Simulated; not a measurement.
# What PBE and r²SCAN cost for NaPtCl3

The system is a crystal of composition NaPtCl3. A run at the r²SCAN level (5 atoms, 8×8×8 k mesh) took 84 s, on 1 thread of an Arm Neoverse V1.

Cell: 5 atoms, space group Pm-3m, edges of 4.937 Å, angles of 90°, 24.07 Å³ per atom. Single points with forces, stress, bands on a path, DOS, Bader charges and populations, run with an electronic-structure code. Settings: an 8×8×8 k mesh; no spin polarisation. Hardware for each run: 1 thread of an Arm Neoverse V1.

| Method | Basis | Gap (eV) | Pressure (GPa) | Wall time | Notes |
| --- | --- | --- | --- | --- | --- |
| PBE | PAW, 420 eV | none | 0.0 | 52 s | started from an earlier run; also fields on a grid |
| r²SCAN | PAW, 500 eV | none | −1.2 | 84 s |  |

No ratio is drawn from the two times, since the runs differ in settings.

The r²SCAN run was launched with `dft run input.yaml --threads 1 --pin off --max-ram 2048MiB --backend cpu --events-out ev --progress --plain --runs-dir out`.

Each time is the wall time of a single run on a shared host, where other jobs can slow it. The times of the program are those of a development build of December 2026. Results belong to these settings; their convergence is not shown here.
